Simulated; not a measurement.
# C3H8Si at 3 levels of theory: results, times and hardware

C3H8Si has 12 atoms, and is taken here with a charge of +1 and with spin multiplicity 2. A run at the PBE0-D4/def2-TZVP level (178 basis functions) took 13 s, on 4 threads of an Intel Xeon at 2.5 GHz, building on an earlier run. Every run below took under a minute.

Neighbour distances: Si–C 1.87 to 1.88 Å, C–C 1.34 Å, Si–H 1.50 Å, C–H 1.10 Å. Single points, computed with an electronic-structure code. Settings: def2-TZVP (178 functions); unrestricted; no search from other starts; started from an earlier run. Each one ran with 4 threads of an Intel Xeon at 2.5 GHz.
- PBE-D4: 11 s; energy −407.98602 hartree
- r²SCAN-D4: 15 s; energy −408.19991 hartree
- PBE0-D4: 13 s; energy −408.02907 hartree

No ratio to PBE-D4 is drawn for r²SCAN-D4 or PBE0-D4, because of a start from an earlier run.

The PBE0-D4 run was launched with `dft run in.yaml --threads 4 --pin off --events-out ev --progress --plain --max-ram 3916MiB`.

Each time is the wall time of a single run on a shared host, where other jobs can slow it. The program was a development build of December 2026, and later builds may differ in speed. Results belong to these settings; their convergence is not shown here.
